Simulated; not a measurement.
# Timings for CBr4: HF and r²SCAN

CBr4 has 5 atoms, and is taken here as neutral and with spin multiplicity 1. A run at the r²SCAN-D4/def2-SVP level (142 basis functions) needed 3.6 s, on 2 threads of an Arm Neoverse V2. Every run below took under ten seconds.

Neighbour distances: Br–Br 2.65 Å, C–Br 1.79 Å. Single points, run with an electronic-structure code. Hardware for each run: 2 threads of an Arm Neoverse V2.

| Method | Basis | Energy (hartree) | Wall time | Notes |
| --- | --- | --- | --- | --- |
| r²SCAN-D4 | def2-SVP (142 functions) | −10333.23389 | 3.6 s | no search from other starts |
| HF | STO-3G (77 functions) | −10215.70437 | 3.6 s |  |

No cost ratio is given, since the runs differ in settings.

The r²SCAN-D4/def2-SVP run was launched with `dft run input.yaml --threads 2 --pin off --max-ram 4350MiB --events-out events.jsonl --progress --plain --runs-dir runs`.

Times are wall-clock times, each measured once on a host shared with other jobs, which makes it rough. The times of the program are those of a development build of December 2026. Unless noted, its times include a search for a lower state from other starts. Results belong to these settings; their convergence is not shown here.
